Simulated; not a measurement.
# What HF and r²SCAN cost for SOF

SOF (SMILES O=S.[F-]) has 3 atoms, and is taken here with a charge of −1 and with spin multiplicity 1. A run at the r²SCAN-D4/def2-SVPD level (73 basis functions) needed 0.75 s, on 2 threads of an Intel Xeon at 2.7 GHz. Every run below took under ten seconds.

Neighbour distances: S–O 1.52 Å. No bond of normal length joins F and SO, which come within 1.90 Å. Single points, computed with an electronic-structure code. Each run used 2 threads of an Intel Xeon at 2.7 GHz.
- r²SCAN-D4 (def2-SVPD, 73 functions; no search from other starts): 0.75 s; energy −572.84167 hartree
- HF (STO-3G, 19 functions): 0.13 s; energy −564.64803 hartree

No cost ratio is given, since the runs differ in settings.

The r²SCAN-D4/def2-SVPD run was launched with `dft run input.yaml --threads 2 --pin off --max-ram 4350MiB --events-out events.jsonl --progress --plain --runs-dir runs`.

Each time is the wall time of a single run on a shared host, where other jobs can slow it. The times of the program are those of a development build of December 2026. Unless noted, its times include a search for a lower state from other starts. The results hold for the settings shown, and need not be converged.
